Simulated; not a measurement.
# C2H2LiNaSi: results and run times by method

C2H2LiNaSi has 7 atoms, and is taken here as neutral and with spin multiplicity 1. A run at the r²SCAN-D4/def2-SVP level (80 basis functions) took 1.9 s, on 2 threads of an Arm Neoverse V2.

Neighbour distances include: Si–C 1.79 Å, Na–Li 2.62 Å, C–C 1.24 Å, Li–C 1.96 to 2.36 Å. Single points, run with an electronic-structure code. Each run used 2 threads of an Arm Neoverse V2.

| Method | Basis | Energy (hartree) | Wall time | Notes |
| --- | --- | --- | --- | --- |
| r²SCAN-D4 | def2-SVP (80 functions) | −536.23882 | 1.9 s | no search from other starts |
| HF | STO-3G (35 functions) | −528.56425 | 0.14 s |  |

No cost ratio is given, since the runs differ in settings.

The r²SCAN-D4/def2-SVP run was launched with `dft run input.yaml --threads 2 --pin off --max-ram 4350MiB --events-out events.jsonl --progress --plain --runs-dir runs`.

Times are wall-clock times, each measured once on a host shared with other jobs, which makes it rough. The times of the program are those of a development build of December 2026. Unless noted, its times include a search for a lower state from other starts. Results belong to these settings; their convergence is not shown here.
